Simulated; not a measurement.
# CH6OSi: results and run times by method

CH6OSi has 9 atoms, and is taken here as neutral and with spin multiplicity 1. A run at the CCSD(T)/def2-TZVPP level (188 basis functions) finished in 36 s, on 2 threads of an Arm Neoverse V1. Every run below took under a minute.

Neighbour distances include: Si–O 2.01 Å, C–O 1.43 Å, Si–H 1.53 Å, O–H 0.96 Å. Single points, computed with an electronic-structure code. Each run used 2 threads of an Arm Neoverse V1.

| Method | Basis | Energy (hartree) | Correlation energy (hartree) | HOMO–LUMO gap (eV) | Wall time | Notes |
| --- | --- | --- | --- | --- | --- | --- |
| LDA | def2-TZVPP (188 functions) | −404.30912 | – | – | 1.1 s |  |
| PBE-D4 | def2-TZVPP (188 functions) | −406.13007 | – | – | 1.8 s |  |
| B97M-V | def2-TZVPP (188 functions) | −406.32252 | – | – | 8.0 s |  |
| r²SCAN-D4 | def2-TZVPP (188 functions) | −406.32373 | – | – | 3.3 s |  |
| HF | STO-3G (25 functions) | −400.24973 | – | – | 0.10 s |  |
| B3LYP-D4 | def2-TZVPP (188 functions) | −406.45765 | – | – | 2.4 s |  |
| PBE0-D4 | def2-TZVPP (188 functions) | −406.16572 | – | 4.88 | 2.3 s |  |
| ωB97M-V | def2-TZVPP (188 functions) | −406.34213 | – | – | 8.5 s |  |
| B2PLYP | def2-TZVPP (188 functions) | −406.20625 | – | – | 4.2 s | 7 frozen orbitals |
| MP2 | def2-QZVPP (364 functions) | −405.74740 | −0.58864 | – | 15 s | 7 frozen orbitals |
| RPA@PBE | def2-TZVPP (188 functions) | −406.05099 | −0.94458 | – | 4.0 s | 7 frozen orbitals |
| CCSD(T) | def2-TZVPP (188 functions) | −405.75478 | −0.61046 | – | 36 s | 7 frozen orbitals |

With matching settings and hardware, B2PLYP/def2-TZVPP took about 2.4 times as long as PBE-D4/def2-TZVPP, RPA@PBE/def2-TZVPP about 2.3 times and CCSD(T)/def2-TZVPP about 20 times. No ratio to PBE-D4/def2-TZVPP is drawn for MP2/def2-QZVPP, since the runs differ in settings.

The CCSD(T)/def2-TZVPP run was launched with `dft run in.yaml --threads 2 --pin off --events-out ev --progress --plain --max-ram 4352MiB`.

Each time is the wall time of a single run on a host shared with other jobs, which makes it rough. The program was a development build of December 2026, and later builds may differ in speed. Unless noted, its times include a search for a lower state from other starts. Results belong to these settings; their convergence is not shown here.
